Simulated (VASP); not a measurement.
# SiF4 at 3 levels of theory: results, times and hardware

The system is a periodic cell of composition SiF4. A run at the r²SCAN level (5 atoms, 1×1×1 k mesh) needed 18 min in VASP, with 1 MPI rank on an Intel Xeon Platinum 8259CL (Cascade Lake).

Starting cell: 5 atoms, edges of 15.000, 15.500 and 16.000 Å, angles of 90°. Relaxations of the atoms, computed with VASP 6.6.1. Settings: plane waves to 520 eV with PAW (F, Si); a 1×1×1 k mesh; no spin polarisation; symmetry off.
- PBE-D3(BJ): 53 min with 1 MPI rank on an AMD EPYC (Zen 5); gap 9.19 eV
- PBEsol: 51 min with 1 MPI rank on an Intel Xeon (Emerald Rapids); gap 9.30 eV

No ratio is drawn from the two times, since the runs differ in hardware.

Cell: 5 atoms, edges of 15.000, 15.500 and 16.000 Å, angles of 90°. Its atoms' positions may differ from those above. Single point with forces and stress, computed with VASP 6.6.1. Settings: plane waves to 520 eV with PAW (F, Si); a 1×1×1 k mesh; no spin polarisation; symmetry off. r²SCAN took 18 min with 1 MPI rank on an Intel Xeon Platinum 8259CL (Cascade Lake). Result: gap 10.56 eV, largest force 0.287 eV/Å.

The time of r²SCAN includes a first step with PBE, which took 3.9 min.

Each step of the r²SCAN run was launched with `mpirun -np 1 vasp_gam > vasp.out`.

Times are wall-clock times, each measured once on a host shared with other jobs, which makes it rough. Gaps lie between the cell's highest filled and lowest empty level on the k mesh. The results hold for the settings shown, and need not be converged.
